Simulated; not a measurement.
What PBE and r²SCAN cost for Cu2IBr

The system is a crystal of composition Cu2IBr. A run at the r²SCAN level (16 atoms, 4×4×4 k mesh) took 29 s, on 8 threads of an Intel Xeon Platinum 8375C (Ice Lake). Every run below took under five minutes.

Cell: 16 atoms, space group Ima2, edges of 8.365, 8.357 and 8.365 Å, angles of 60°, 59.8° and 60°, 25.81 Å³ per atom. Single points with forces, stress and bands on a path, computed with an electronic-structure code. Settings: a 4×4×4 k mesh; no spin polarisation. Each one ran with 8 threads of an Intel Xeon Platinum 8375C (Ice Lake).

Method  Basis        Gap (eV)  Pressure (GPa)  Largest force (eV/Å)  Wall time
PBE     PAW, 420 eV  0.66      0.0             0.006                 66 s
r²SCAN  PAW, 500 eV  1.08      −1.3            0.011                 29 s

No cost ratio is given, since the runs differ in settings.

The r²SCAN run was launched with:
    dft run input.yaml --threads 8 --pin off --max-ram 22528MiB --backend cpu --events-out ev --progress --plain --runs-dir out

Each time is the wall time of a single run on a shared host, where other jobs can slow it. The times of the program are those of a development build of December 2026. Gaps are read on the k mesh, which can miss the band edges. The results hold for the settings shown, and need not be converged.
